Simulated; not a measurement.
# Be2SO at 7 levels of theory: results, times and hardware

The system is a crystal of composition Be2SO. A run at the G₀W₀@PBE level (4 atoms, 6×6×6 k mesh) needed 21 min, on 2 threads of an Arm Neoverse V1.

Cell: 4 atoms, space group R3m, edges of 5.359 Å, angles of 33.7°, 10.54 Å³ per atom. Single points, computed with an electronic-structure code. Settings: no spin polarisation.

| Method | Basis | k mesh | Gap (eV) | Pressure (GPa) | Largest force (eV/Å) | Correlation energy (eV/atom) | Wall time | Hardware | Notes |
| --- | --- | --- | --- | --- | --- | --- | --- | --- | --- |
| PBE | PAW, 420 eV | 10×10×10 | 2.09 | 1.6 | 0.138 | – | 4.7 s | 2 threads, Arm Neoverse V1 | also forces, stress and bands on a path |
| r²SCAN | PAW, 500 eV | 8×8×8 | 2.60 | 0.0 | 0.005 | – | 4.8 s | 2 threads, Arm Neoverse V1 | also forces and stress |
| HSE06 | PAW, 420 eV | 6×6×6 | 3.17 | −1.2 | 0.056 | – | 29 s | 4 threads, Arm Neoverse V2 | also forces, stress and bands on a path |
| RPA@PBE | norm-conserving potentials, 1800 eV | 4×4×4 | – | – | – | −7.261 | 11 min | 1 × NVIDIA H100 + 2 threads, AMD EPYC 7R13 (Zen 3) | response to 347 eV, extrapolated |
| G₀W₀@HSE06 | PAW, 420 eV | 6×6×6 | 4.13 | – | – | – | 8.3 min | 2 threads, Arm Neoverse V1 | 158 empty bands; screening to 140 eV; contour deformation |
| G₀W₀@LDA | PAW, 420 eV | 6×6×6 | 3.61 | – | – | – | 5.5 min | 2 threads, Arm Neoverse V1 | 158 empty bands; screening to 140 eV; contour deformation |
| G₀W₀@PBE | PAW, 420 eV | 6×6×6 | 3.78 | – | – | – | 21 min | 2 threads, Arm Neoverse V1 | 291 empty bands; screening to 210 eV; contour deformation |

No ratio to PBE is drawn for the higher levels, since the runs differ in hardware or settings. The 4.13 eV of G₀W₀@HSE06 is a quasiparticle gap; its starting point has 3.17 eV.

The G₀W₀@PBE run was launched with `dft run input.yaml --threads 2 --pin off --max-ram 3686MiB --backend cpu --events-out ev --progress --plain --runs-dir out`.

Each time is the wall time of a single run on a host shared with other jobs, which makes it rough. Other jobs may have used the GPU too. The program was a development build of December 2026, and later builds may differ in speed. Gaps are read on the k mesh, which can miss the band edges. Results belong to these settings; their convergence is not shown here.
